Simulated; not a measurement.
# How long does r²SCAN take for VPO4?

The system is a periodic cell of composition VPO4. A run at the r²SCAN level (36 atoms, 5×5×5 k mesh) took 5.3 min, on 1 thread of an Arm Neoverse V2. Every run below took under ten minutes.

Cell: 36 atoms, space group R-3c, edges of 8.571 Å, angles of 60.4°, 12.49 Å³ per atom. Single points with forces, stress, populations and field gradients, computed with an electronic-structure code. Settings: a 5×5×5 k mesh; no spin polarisation. Hardware for each run: 1 thread of an Arm Neoverse V2.
- PBE (plane waves to 420 eV with PAW): 3.0 min; no gap, pressure −3.4 GPa, largest force 0.764 eV/Å
- r²SCAN (plane waves to 500 eV with PAW): 5.3 min; no gap, pressure −8.7 GPa, largest force 0.812 eV/Å

No cost ratio is given, since the runs differ in settings. The forces show that the atoms are well away from equilibrium.

The r²SCAN run was launched with `dft run input.yaml --threads 1 --pin off --max-ram 2560MiB --backend cpu --events-out ev --progress --plain --runs-dir out`.

Each time is the wall time of a single run on a host shared with other jobs, which makes it rough. The times of the program are those of a development build of December 2026. The results hold for the settings shown, and need not be converged.
